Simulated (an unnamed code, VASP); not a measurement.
# What PBEsol and HSE06 cost for Ga3AlSb4

The system is a crystal of composition Ga3AlSb4. A run at the HSE06 level (16 atoms, 2×2×2 k mesh) finished in 18 min in VASP, on one NVIDIA H100 GPU and 4 MPI ranks on an AMD EPYC 7R13 (Zen 3).

Cell: 16 atoms, space group Amm2, edges of 8.661 Å, angles of 60°, 28.71 Å³ per atom. Single points with forces and stress, computed with VASP 6.6.1. Settings: no spin polarisation.

| Method | Basis | k mesh | Gap (eV) | Pressure (GPa) | Largest force (eV/Å) | Wall time | Hardware | Notes |
| --- | --- | --- | --- | --- | --- | --- | --- | --- |
| PBEsol | PAW (Al, Ga_d, Sb), 500 eV | 6×6×6 | 0.17 | 0.1 | 0.025 | 12 min | 4 MPI ranks, Intel Xeon Platinum 8375C (Ice Lake) |  |
| r²SCAN | PAW (Al, Ga_d, Sb), 550 eV | 6×6×6 | 0.60 | 0.7 | 0.009 | 1.7 h | 4 MPI ranks, virtual AMD Turin |  |
| HSE06 | PAW (Al, Ga_d, Sb), 400 eV | 2×2×2 | 1.03 | 0.2 | 0.054 | 18 min | 1 × NVIDIA H100 + 4 MPI ranks, AMD EPYC 7R13 (Zen 3) | PRECFOCK = Fast |

No ratio to PBEsol is drawn for r²SCAN or HSE06, since the runs differ in hardware and settings. The times of r²SCAN and HSE06 include a first step with PBE, which took 23 min and 2.1 min. A busy host probably lengthened the runs of r²SCAN and HSE06.

Starting cell: 8 atoms, space group Amm2, edges of 4.403, 7.608 and 7.608 Å, angles of 70.6°, 90° and 90°, 30.06 Å³ per atom. Relaxation of cell and atoms, computed with the unnamed code. Settings: plane waves to 500 eV with PAW; a 6×4×4 k mesh; no spin polarisation. r²SCAN result: relaxed volume 29.00 Å³/atom, gap 0.56 eV.

Each step of the HSE06 run was launched with `mpirun -np 4 vasp_std > vasp.out`.

Each time is the wall time of a single run on a host shared with other jobs, which makes it rough. Other jobs may have used the GPU too. Gaps are read on the k mesh, which can miss the band edges. Results belong to these settings; their convergence is not shown here.
